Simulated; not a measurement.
# P2S at 12 levels of theory: results, times and hardware

P2S has 3 atoms, and is taken here as neutral and with spin multiplicity 5, which need not be its ground state. A run at the CCSD(T)/def2-TZVPP level (126 basis functions) finished in 5.5 s, on 4 threads of an Arm Neoverse V1, building on an earlier run. Every run below took under ten seconds.

Neighbour distances: P–S 1.97 Å, P–P 2.25 Å. Single points, run with an electronic-structure code. Settings: unrestricted. Each run used 4 threads of an Arm Neoverse V1.

| Method | Basis | Energy (hartree) | Correlation energy (hartree) | Wall time | Notes |
| --- | --- | --- | --- | --- | --- |
| PBE-D4 | def2-TZVP (111 functions) | −1080.36301 | – | 0.85 s | no search from other starts; started from an earlier run |
| revPBE-D4 | def2-TZVP (111 functions) | −1080.65355 | – | 1.0 s | no search from other starts; started from an earlier run |
| B97M-V | def2-TZVP (111 functions) | −1080.55208 | – | 4.1 s | no search from other starts; started from an earlier run |
| r²SCAN-D4 | def2-TZVP (111 functions) | −1080.76248 | – | 2.8 s | no search from other starts; started from an earlier run |
| HF | def2-TZVP (111 functions) | −1078.98951 | – | 1.4 s | no search from other starts; started from an earlier run |
| B3LYP-D4 | 6-31G (39 functions) | −1080.72812 | – | 0.45 s | no search from other starts |
| BHLYP-D4 | def2-TZVP (111 functions) | −1080.83416 | – | 1.4 s | no search from other starts; started from an earlier run |
| PBE0-D4 | def2-TZVP (111 functions) | −1080.44356 | – | 1.6 s | started from an earlier run |
| PBE-QIDH | def2-TZVP (111 functions) | −1080.16695 | – | 2.4 s | 15 frozen orbitals; no search from other starts; started from an earlier run |
| MP2 | def2-TZVP (111 functions) | −1079.35528 | −0.36577 | 0.80 s | 15 frozen orbitals; no search from other starts; started from an earlier run |
| RPA@PBE | def2-TZVP (111 functions) | −1079.62787 | −0.68841 | 1.3 s | 15 frozen orbitals; no search from other starts; started from an earlier run |
| CCSD(T) | def2-TZVPP (126 functions) | −1079.43774 | −0.44801 | 5.5 s | 15 frozen orbitals; no search from other starts; started from an earlier run |

No ratio to PBE-D4/def2-TZVP is drawn for the higher levels, because of different settings or a start from an earlier run.

The CCSD(T)/def2-TZVPP run was launched with `dft run in.yaml --threads 4 --pin off --events-out ev --progress --plain --max-ram 3916MiB`.

Times are wall-clock times, each measured once on a host shared with other jobs, which makes it rough. The times of the program are those of a development build of December 2026. Unless noted, its times include a search for a lower state from other starts. Results belong to these settings; their convergence is not shown here.
